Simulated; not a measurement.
# How long does r²SCAN take for KFe2P2?

The system is a crystal of composition KFe2P2. A relaxation of cell and atoms at the r²SCAN level (5 atoms, 14×14×14 k mesh) needed 7.2 min, on 1 thread of an Arm Neoverse V1. Every run below took under ten minutes.

Starting cell: 5 atoms, space group I4/mmm, edges of 6.887 Å, angles of 148°, 148° and 45.9°, 18.29 Å³ per atom. Relaxations of cell and atoms, computed with an electronic-structure code. Settings: a 14×14×14 k mesh; no spin polarisation.
- PBE (plane waves to 420 eV with PAW): 2.3 min on 1 thread of an Intel Xeon Platinum 8375C (Ice Lake); relaxed volume 18.33 Å³/atom, no gap
- r²SCAN (plane waves to 500 eV with PAW): 7.2 min on 1 thread of an Arm Neoverse V1; relaxed volume 17.88 Å³/atom, no gap

No cost ratio is given, since the runs differ in hardware and settings.

The r²SCAN run was launched with `dft run input.yaml --threads 1 --pin off --max-ram 2560MiB --backend cpu --events-out ev --progress --plain --runs-dir out`.

Each time is the wall time of a single run on a shared host, where other jobs can slow it. The times of the program are those of a development build of December 2026. Results belong to these settings; their convergence is not shown here.
